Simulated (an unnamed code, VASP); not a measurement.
# BeCu2SiTe4: PBEsol and r²SCAN

The system is a crystal of composition BeCu2SiTe4. A relaxation of cell and atoms at the r²SCAN+rVV10 level (8 atoms, 6×6×6 k mesh) finished in 3.4 min in the unnamed code, on 4 threads of an AMD EPYC 7R43 (Zen 3).

Starting cell: 8 atoms, space group I-4, edges of 7.062 Å, angles of 131.2°, 131.2° and 71.5°, 24.41 Å³ per atom. Relaxation of cell and atoms, run with the unnamed code. Settings: plane waves to 500 eV with PAW; a 6×6×6 k mesh; no spin polarisation. r²SCAN+rVV10 took 3.4 min on 4 threads of an AMD EPYC 7R43 (Zen 3). Result: relaxed volume 24.69 Å³/atom, gap 0.82 eV.

Starting cell: 8 atoms, space group I-4, edges of 7.162 Å, angles of 131.8°, 131.8° and 70.5°, 24.99 Å³ per atom. Relaxation of cell and atoms, run with VASP 6.6.1. Settings: plane waves to 600 eV with PAW (Be, Cu, Si, Te); a 6×6×6 k mesh; no spin polarisation; PBEsol. Result: relaxed volume 24.52 Å³/atom, gap 0.51 eV.

The r²SCAN+rVV10 run was launched with `dft run input.yaml --threads 4 --pin off --max-ram 4608MiB --backend cpu --events-out ev --progress --plain --runs-dir out`.

Each time is the wall time of a single run on a shared host, where other jobs can slow it. The times of the unnamed code are those of a development build of December 2026. Gaps are read on the k mesh, which can miss the band edges. The results hold for the settings shown, and need not be converged.
